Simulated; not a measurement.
# Timings for LaPt4Ge12: PBE, r²SCAN and more

The system is a crystal of composition LaPt4Ge12. A relaxation of cell and atoms at the r²SCAN level (17 atoms, 6×6×6 k mesh) needed 1.7 min, on 4 threads of an Intel Xeon Platinum 8488C (Sapphire Rapids). Every run below took under five minutes.

Starting cell: 17 atoms, space group Im-3, edges of 7.566 Å, angles of 109.5°, 19.62 Å³ per atom. Relaxations of cell and atoms, computed with an electronic-structure code. Settings: a 6×6×6 k mesh; no spin polarisation. Each run used 4 threads of an Intel Xeon Platinum 8488C (Sapphire Rapids).

| Method | Basis | Relaxed volume (Å³/atom) | Gap (eV) | Wall time | Notes |
| --- | --- | --- | --- | --- | --- |
| PBE-D3(BJ) | PAW, 420 eV | 18.99 | none | 58 s |  |
| PBEsol | PAW, 420 eV | 18.83 | none | 59 s |  |
| r²SCAN | PAW, 500 eV | 19.09 | none | 1.7 min | also fields on a grid |

No ratio to PBE-D3(BJ) is drawn for r²SCAN, since the runs differ in settings.

The r²SCAN run was launched with `dft run input.yaml --threads 4 --pin off --max-ram 10240MiB --backend cpu --events-out ev --progress --plain --runs-dir out`.

Each time is the wall time of a single run on a host shared with other jobs, which makes it rough. The times of the program are those of a development build of December 2026. The results hold for the settings shown, and need not be converged.
